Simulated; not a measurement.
# The cost of calculations on CH3Ge

CH3Ge has 5 atoms, and is taken here as neutral and with spin multiplicity 4, which need not be its ground state. A run at the CCSDT(Q)/cc-pVDZ level (56 basis functions) finished in 24 s, on 1 thread of an Arm Neoverse V2.

Neighbour distances: Ge–C 1.75 Å, Ge–H 1.52 to 1.53 Å, C–H 1.08 Å. Single points, computed with an electronic-structure code. Settings: unrestricted. Hardware for each run: 1 thread of an Arm Neoverse V2.

| Method | Basis | Energy (hartree) | Correlation energy (hartree) | Wall time | Notes |
| --- | --- | --- | --- | --- | --- |
| BLYP | cc-pVDZ (56 functions) | −2116.66810 | – | 1.3 s |  |
| PBE | cc-pVDZ (56 functions) | −2116.26607 | – | 1.2 s |  |
| r²SCAN | cc-pVDZ (56 functions) | −2116.61598 | – | 3.5 s |  |
| HF | cc-pVDZ (56 functions) | −2114.76765 | – | 0.66 s |  |
| B3LYP | cc-pVDZ (56 functions) | −2116.68958 | – | 1.8 s |  |
| PBE0 | cc-pVDZ (56 functions) | −2116.33508 | – | 1.8 s |  |
| ωB97M-V | cc-pVDZ (56 functions) | −2116.49679 | – | 8.0 s |  |
| B2PLYP | cc-pVDZ (56 functions) | −2116.17334 | – | 1.8 s | 15 frozen orbitals |
| MP2 | STO-3G (26 functions) | −2090.75643 | −0.04549 | 0.15 s | 15 frozen orbitals |
| RPA@PBE | cc-pVDZ (56 functions) | −2115.07957 | −0.33838 | 1.7 s | 15 frozen orbitals |
| CCSD(T) | cc-pVDZ (56 functions) | −2114.97422 | −0.20657 | 2.4 s | 15 frozen orbitals |
| CCSDT(Q) | cc-pVDZ (56 functions) | −2114.97541 | −0.20775 | 24 s | 15 frozen orbitals |

No ratio to PBE/cc-pVDZ is drawn for the higher levels, because of different settings or searches for a lower state. CCSDT(Q)/cc-pVDZ lies 1.19 millihartree below CCSD(T)/cc-pVDZ.

The CCSDT(Q)/cc-pVDZ run was launched with `dft run in.yaml --threads 1 --pin off --events-out ev --progress --plain --max-ram 2393MiB`.

Times are wall-clock times, each measured once on a host shared with other jobs, which makes it rough. The program was a development build of December 2026, and later builds may differ in speed. Unless noted, its times include a search for a lower state from other starts. The results hold for the settings shown, and need not be converged.
